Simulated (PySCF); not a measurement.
The cost of calculations on C12H27B

C12H27B (SMILES CCCCB(CCCC)CCCC) has 40 atoms, and is taken here as neutral and with spin multiplicity 1. An NMR calculation at the PBE0/pcSseg-1 level (356 basis functions) needed 2.2 min in PySCF, on 1 thread of an AMD EPYC 7R13 (Zen 3). Every run below took under five minutes.

Neighbour distances: C–C 1.52 to 1.54 Å, B–C 1.58 Å, C–H 1.10 to 1.11 Å. NMR calculations, computed with PySCF 2.14.0 (with in-house routines). Settings: pcSseg-1 (356 functions); density fitting. Each run used 1 thread of an AMD EPYC 7R13 (Zen 3).

Method   Mean C shielding (ppm)  Mean H shielding (ppm)  HOMO–LUMO gap (eV)  Wall time
PBE0     158.4                   30.14                   7.63                2.2 min
ωB97X-D  159.3                   30.29                   11.40               2.9 min

No ratio is drawn from the two times, since the runs differ in settings.

Times are wall-clock times, each measured once on a shared host, where other jobs can slow it. The results hold for the settings shown, and need not be converged.
